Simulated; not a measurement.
# Timings for CH4GeO2: BLYP, CCSD(T) and more

CH4GeO2 (SMILES C[O][Ge][OH]) has 8 atoms, and is taken here as neutral and with spin multiplicity 1. A run at the CCSD(T)/def2-TZVPP level (197 basis functions) finished in 10 s, on one NVIDIA H100 GPU and 2 threads of an AMD EPYC 7R13 (Zen 3). Every run below took under a minute.

Neighbour distances: Ge–O 1.79 Å, C–O 1.40 Å, O–H 0.96 Å, C–H 1.09 to 1.10 Å. Single points, computed with an electronic-structure code.

| Method | Basis | Energy (hartree) | Correlation energy (hartree) | HOMO–LUMO gap (eV) | Dipole (D) | Wall time | Hardware | Notes |
| --- | --- | --- | --- | --- | --- | --- | --- | --- |
| BLYP-D4 | def2-TZVPP (197 functions) | −2268.12390 | – | 4.35 | – | 2.7 s | 2 threads, AMD EPYC 7R13 (Zen 3) |  |
| revPBE-D4 | def2-TZVPP (197 functions) | −2267.88579 | – | 4.37 | – | 2.3 s | 2 threads, AMD EPYC 7R13 (Zen 3) |  |
| B97M-V | def2-TZVPP (197 functions) | −2267.65026 | – | 4.73 | – | 9.5 s | 2 threads, AMD EPYC 7R13 (Zen 3) |  |
| r²SCAN-D4 | def2-TZVPP (197 functions) | −2267.98120 | – | 4.70 | 1.65 | 6.0 s | 2 threads, AMD EPYC 7R13 (Zen 3) | also forces |
| HSE06-D4 | def2-TZVPP (197 functions) | −2267.61032 | – | 5.51 | – | 4.8 s | 2 threads, AMD EPYC 7R13 (Zen 3) |  |
| PBE0-D4 | def2-TZVPP (197 functions) | −2267.61904 | – | 6.29 | – | 4.8 s | 2 threads, AMD EPYC 7R13 (Zen 3) |  |
| ωB97X-V | def2-TZVPP (197 functions) | −2267.83236 | – | 10.68 | – | 9.0 s | 2 threads, AMD EPYC 7R13 (Zen 3) |  |
| B2PLYP | def2-TZVPP (197 functions) | −2267.59076 | – | – | – | 7.5 s | 2 threads, AMD EPYC 7R13 (Zen 3) | 12 frozen orbitals |
| RPA@PBE | def2-TZVPP (197 functions) | −2266.72292 | −1.37893 | – | – | 9.0 s | 2 threads, AMD EPYC 7R13 (Zen 3) | 12 frozen orbitals |
| CCSD(T) | def2-SVP (94 functions) | −2265.67647 | −0.77015 | – | – | 10 s | 2 threads, AMD EPYC 7R13 (Zen 3) | 12 frozen orbitals |
| CCSD(T) | def2-TZVPP (197 functions) | −2266.34721 | −0.93639 | – | – | 10 s | 1 × NVIDIA H100 + 2 threads, AMD EPYC 7R13 (Zen 3) | 12 frozen orbitals |

On like hardware and at like settings, B97M-V/def2-TZVPP took about 4.1 times as long as revPBE-D4/def2-TZVPP. No ratio to revPBE-D4/def2-TZVPP is drawn for the other higher levels, because of different hardware or settings or possibly different loads on the hosts. A busy host probably lengthened the run of CCSD(T)/def2-TZVPP.

The CCSD(T)/def2-TZVPP run was launched with `dft run in.yaml --threads 2 --pin off --events-out ev --progress --plain --max-ram 32768MiB --backend cuda --devices 0, --max-vram 18GiB`.

Each time is the wall time of a single run on a host shared with other jobs, which makes it rough. Other jobs may have used the GPU too. The program was a development build of December 2026, and later builds may differ in speed. Unless noted, its times include a search for a lower state from other starts. Results belong to these settings; their convergence is not shown here.
